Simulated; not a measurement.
# What HF and r²SCAN cost for BSiNH3BrCl

BSiNH3BrCl (SMILES NB[Si+](Cl)Br) has 8 atoms, and is taken here with a charge of +1 and with spin multiplicity 1. A run at the r²SCAN-D4/def2-SVP level (111 basis functions) finished in 1.2 s, on 2 threads of an Intel Xeon 6975P-C (Granite Rapids). Every run below took under ten seconds.

Neighbour distances include: Si–Br 2.19 Å, Si–Cl 1.97 Å, B–Si 1.97 Å, B–N 1.36 Å. Single points, run with an electronic-structure code. Each one ran with 2 threads of an Intel Xeon 6975P-C (Granite Rapids).
- r²SCAN-D4 (def2-SVP, 111 functions; no search from other starts): 1.2 s; energy −3404.37359 hartree, HOMO–LUMO gap 3.87 eV
- HF (STO-3G, 49 functions): 0.16 s; energy −3364.63762 hartree

No cost ratio is given, since the runs differ in settings.

The r²SCAN-D4/def2-SVP run was launched with `dft run input.yaml --threads 2 --pin off --max-ram 4350MiB --events-out events.jsonl --progress --plain --runs-dir runs`.

Times are wall-clock times, each measured once on a shared host, where other jobs can slow it. The times of the program are those of a development build of December 2026. Unless noted, its times include a search for a lower state from other starts. Results belong to these settings; their convergence is not shown here.
